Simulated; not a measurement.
# How long does CCSDT(Q) take for CBGe?

CBGe has 3 atoms, and is taken here as neutral and with spin multiplicity 4, which need not be its ground state. A run at the CCSDT(Q)/cc-pVDZ level (55 basis functions) finished in 57 s, on 1 thread of an Arm Neoverse V2. Every run below took under a minute.

Neighbour distances: Ge–C 1.90 Å, B–C 1.40 Å. Single points, run with an electronic-structure code.

| Method | Basis | Energy (hartree) | Correlation energy (hartree) | Dipole (D) | Wall time | Hardware | Notes |
| --- | --- | --- | --- | --- | --- | --- | --- |
| PBE | cc-pVDZ (55 functions) | −2139.28574 | – | – | 7.0 s | 1 thread, Arm Neoverse V2 | unrestricted |
| r²SCAN | cc-pVDZ (55 functions) | −2139.64331 | – | 0.28 | 15 s | 1 thread, Arm Neoverse V2 | unrestricted; also forces |
| HF | cc-pVDZ (55 functions) | −2137.70118 | – | – | 3.0 s | 1 thread, Arm Neoverse V2 | unrestricted |
| B3LYP | cc-pVDZ (55 functions) | −2139.73688 | – | – | 8.0 s | 1 thread, Arm Neoverse V2 | unrestricted |
| CAM-B3LYP | cc-pVDZ (55 functions) | −2139.76041 | – | – | 5.0 s | 1 thread, Arm Neoverse V2 | unrestricted |
| HSE06 | cc-pVDZ (55 functions) | −2139.33975 | – | – | 9.0 s | 1 thread, Arm Neoverse V2 | unrestricted |
| B2PLYP | cc-pVDZ (55 functions) | −2139.20134 | – | – | 6.0 s | 1 thread, Arm Neoverse V2 | 16 frozen orbitals; unrestricted |
| MP2 | STO-3G (28 functions) | −2113.35470 | −0.10232 | – | 1.6 s | 1 thread, Arm Neoverse V2 | 16 frozen orbitals; restricted open-shell |
| RPA@PBE | cc-pVDZ (55 functions) | −2138.05562 | −0.39107 | – | 9.5 s | 1 thread, Arm Neoverse V2 | 16 frozen orbitals; unrestricted |
| CCSD(T) | cc-pVDZ (55 functions) | −2137.94664 | −0.24546 | – | 25 s | 1 thread, Arm Neoverse V2 | 16 frozen orbitals; unrestricted; also forces |
| CCSD(T) | def2-mTZVP (74 functions) | −2137.99242 | −0.25171 | – | 49 s | 1 thread, Arm Neoverse V2 | 16 frozen orbitals; unrestricted; also forces |
| CCSD(T) | def2-TZVPP (110 functions) | −2138.03902 | −0.29936 | – | 20 s | 1 × NVIDIA H100 + 2 threads, AMD EPYC 7R13 (Zen 3) | 16 frozen orbitals; restricted open-shell |
| CCSDT | cc-pVDZ (55 functions) | −2137.95018 | −0.24900 | – | 45 s | 1 thread, Arm Neoverse V2 | 16 frozen orbitals; unrestricted |
| CCSDT(Q) | cc-pVDZ (55 functions) | −2137.95256 | −0.25138 | – | 57 s | 1 thread, Arm Neoverse V2 | 16 frozen orbitals; unrestricted |

No ratio to PBE/cc-pVDZ is drawn for the higher levels, because of different hardware or settings or searches for a lower state. CCSDT(Q)/cc-pVDZ lies 5.92 millihartree below CCSD(T)/cc-pVDZ.

Another geometry was used too. Neighbour distances: Ge–C 1.91 Å, B–C 1.40 Å. The geometry need not be a minimum. Single points, run with an electronic-structure code. Each one ran with 1 thread of an Arm Neoverse V2.

| Method | Basis | Energy (hartree) | Wall time | Notes |
| --- | --- | --- | --- | --- |
| PBE | cc-pVDZ (55 functions) | −2139.28554 | 13 s | unrestricted |
| SC-NEVPT2(7,6) | STO-3G (28 functions) | −2113.35844 | 0.66 s | frozen core; restricted open-shell; no search from other starts; also forces |

No ratio is drawn from the two times, since the runs differ in settings.

The CCSDT(Q)/cc-pVDZ run was launched with `dft run in.yaml --threads 1 --pin off --events-out ev --progress --plain --max-ram 2393MiB`.

Each time is the wall time of a single run on a host shared with other jobs, which makes it rough. Other jobs may have used the GPU too. The times of the program are those of a development build of December 2026. Unless noted, its times include a search for a lower state from other starts. Results belong to these settings; their convergence is not shown here.
